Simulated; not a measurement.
# Be6: results and run times by method

Be6 has 6 atoms, and is taken here with a charge of −1 and with spin multiplicity 2. A run at the PBE0/def2-TZVPD level (132 basis functions) took 4.7 s, on 4 threads of an Arm Neoverse V2, building on an earlier run. Every run below took under five minutes.

Neighbour distances: Be–Be 2.06 to 2.11 Å. Single points, computed with an electronic-structure code. Settings: def2-TZVPD (132 functions); unrestricted; no search from other starts; started from an earlier run. Each run used 4 threads of an Arm Neoverse V2.
- PBE (also forces): 3.8 s; energy −88.12236 hartree
- revPBE: 3.5 s; energy −88.30013 hartree
- r²SCAN: 11 s; energy −88.24180 hartree
- PBE0: 4.7 s; energy −88.13639 hartree
- ωB97X-V: 80 s; energy −88.22458 hartree

No ratio to PBE is drawn for r²SCAN, PBE0 or ωB97X-V, since the runs differ in settings. ⟨S²⟩ of the unrestricted determinant reaches 1.97, against 0.75 for a pure spin state.

The PBE0 run was launched with `dft run in.yaml --threads 4 --pin off --events-out ev --progress --plain --max-ram 3916MiB`.

Each time is the wall time of a single run on a shared host, where other jobs can slow it. The times of the program are those of a development build of December 2026. The results hold for the settings shown, and need not be converged.
